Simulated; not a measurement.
# C2H8SiZn at 2 levels of theory: results, times and hardware

C2H8SiZn (SMILES C[Si+](C)[ZnH2-]) has 12 atoms, and is taken here as neutral and with spin multiplicity 1. A run at the r²SCAN-D4/def2-SVP level (117 basis functions) took 2.5 s, on 2 threads of an Arm Neoverse V1. Every run below took under ten seconds.

Neighbour distances: Zn–Si 2.52 Å, Si–C 1.93 Å, Zn–H 1.51 to 1.54 Å, C–H 1.09 Å. Single points, run with an electronic-structure code. Each run used 2 threads of an Arm Neoverse V1.

| Method | Basis | Energy (hartree) | Wall time | Notes |
| --- | --- | --- | --- | --- |
| r²SCAN-D4 | def2-SVP (117 functions) | −2149.33244 | 2.5 s | no search from other starts |
| HF | STO-3G (45 functions) | −2122.21979 | 2.6 s |  |

No ratio is drawn from the two times, since the runs differ in settings.

The r²SCAN-D4/def2-SVP run was launched with `dft run input.yaml --threads 2 --pin off --max-ram 4350MiB --events-out events.jsonl --progress --plain --runs-dir runs`.

Times are wall-clock times, each measured once on a host shared with other jobs, which makes it rough. The times of the program are those of a development build of December 2026. Unless noted, its times include a search for a lower state from other starts. Results belong to these settings; their convergence is not shown here.
